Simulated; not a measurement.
How long does PBE0 take for C4H3FS2?

C4H3FS2 (SMILES Fc1csc(S)c1) has 10 atoms, and is taken here as neutral and with spin multiplicity 3, which need not be its ground state. A run at the PBE0/def2-SVPD level (181 basis functions) took 17 s, on 2 threads of an Intel Xeon at 2.7 GHz. Every run below took under a minute.

Neighbour distances include: C–S 1.73 to 1.77 Å, C–F 1.33 Å, C–C 1.37 to 1.42 Å, S–H 1.36 Å. Single point, computed with an electronic-structure code. Settings: def2-SVPD (181 functions); unrestricted. PBE0 took 17 s on 2 threads of an Intel Xeon at 2.7 GHz. Result: energy −1049.33964 hartree.

Another geometry was used too. Neighbour distances include: C–S 1.72 to 1.75 Å, C–F 1.34 Å, C–C 1.36 to 1.41 Å, S–H 1.33 Å. Single point, run with an electronic-structure code. Settings: def2-SVP (121 functions); unrestricted; no search from other starts. r²SCAN-D4 took 4.2 s on 2 threads of an Intel Xeon at 2.7 GHz. Result: energy −1049.68655 hartree.

The PBE0/def2-SVPD run was launched with:
    dft run input.yaml --threads 2 --pin off --max-ram 5220MiB --events-out events.jsonl --progress --plain --runs-dir runs

Times are wall-clock times, each measured once on a host shared with other jobs, which makes it rough. The times of the program are those of a development build of December 2026. Unless noted, its times include a search for a lower state from other starts. Results belong to these settings; their convergence is not shown here.
